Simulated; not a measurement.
# What BLYP and CCSD(T) cost for CH4FOSi

CH4FOSi (SMILES C[Si](O)F) has 8 atoms, and is taken here as neutral and with spin multiplicity 2. A run at the CCSD(T)/def2-TZVPP level (191 basis functions) took 1.8 min, on 4 threads of an Arm Neoverse V2. Every run below took under five minutes.

Neighbour distances include: Si–F 1.61 Å, Si–O 1.64 Å, Si–C 1.86 Å, O–H 0.96 Å. Single points, computed with an electronic-structure code. Settings: unrestricted. Hardware for each run: 4 threads of an Arm Neoverse V2.

| Method | Basis | Energy (hartree) | Correlation energy (hartree) | Dipole (D) | Wall time | Notes |
| --- | --- | --- | --- | --- | --- | --- |
| BLYP-D4 | def2-TZVPP (191 functions) | −505.22580 | – | – | 1.4 s |  |
| revPBE-D4 | def2-TZVPP (191 functions) | −505.13876 | – | – | 1.5 s |  |
| B97M-V | def2-TZVPP (191 functions) | −505.12294 | – | – | 6.0 s |  |
| r²SCAN-D4 | def2-TZVPP (191 functions) | −505.13521 | – | 0.94 | 3.6 s | also forces |
| HSE06-D4 | def2-TZVPP (191 functions) | −504.89888 | – | – | 2.3 s |  |
| PBE0-D4 | def2-TZVPP (191 functions) | −504.91556 | – | – | 1.9 s |  |
| ωB97X-V | def2-TZVPP (191 functions) | −505.13691 | – | – | 5.5 s |  |
| B2PLYP | def2-TZVPP (191 functions) | −505.00170 | – | – | 3.1 s | 8 frozen orbitals |
| MP2 | def2-QZVPP (361 functions) | −504.48265 | −0.82921 | – | 9.0 s | 8 frozen orbitals |
| RPA@PBE | def2-TZVPP (191 functions) | −504.80030 | −1.21896 | – | 2.9 s | 8 frozen orbitals |
| CCSD(T) | def2-TZVPP (191 functions) | −504.44718 | −0.81404 | – | 1.8 min | 8 frozen orbitals |

No ratio to BLYP-D4/def2-TZVPP is drawn for the higher levels, because of different settings or searches for a lower state.

The CCSD(T)/def2-TZVPP run was launched with `dft run in.yaml --threads 4 --pin off --events-out ev --progress --plain --max-ram 10444MiB`.

Times are wall-clock times, each measured once on a host shared with other jobs, which makes it rough. The program was a development build of December 2026, and later builds may differ in speed. Unless noted, its times include a search for a lower state from other starts. Results belong to these settings; their convergence is not shown here.
